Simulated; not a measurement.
# What HF and r²SCAN cost for C3H3ClF2O

C3H3ClF2O (SMILES FC(Cl)C1(F)CO1) has 10 atoms, and is taken here as neutral and with spin multiplicity 1. A run at the r²SCAN-D4/def2-SVP level (117 basis functions) needed 2.0 s, on 2 threads of an Intel Xeon at 2.7 GHz.

Neighbour distances include: C–Cl 1.78 Å, C–F 1.35 to 1.36 Å, C–O 1.36 to 1.42 Å, C–C 1.46 to 1.52 Å. Single points, run with an electronic-structure code. Each one ran with 2 threads of an Intel Xeon at 2.7 GHz.

| Method | Basis | Energy (hartree) | Wall time | Notes |
| --- | --- | --- | --- | --- |
| r²SCAN-D4 | def2-SVP (117 functions) | −850.52382 | 2.0 s | no search from other starts |
| HF | STO-3G (42 functions) | −838.41073 | 0.41 s |  |

No cost ratio is given, since the runs differ in settings.

The r²SCAN-D4/def2-SVP run was launched with `dft run input.yaml --threads 2 --pin off --max-ram 4350MiB --events-out events.jsonl --progress --plain --runs-dir runs`.

Times are wall-clock times, each measured once on a host shared with other jobs, which makes it rough. The program was a development build of December 2026, and later builds may differ in speed. Unless noted, its times include a search for a lower state from other starts. Results belong to these settings; their convergence is not shown here.
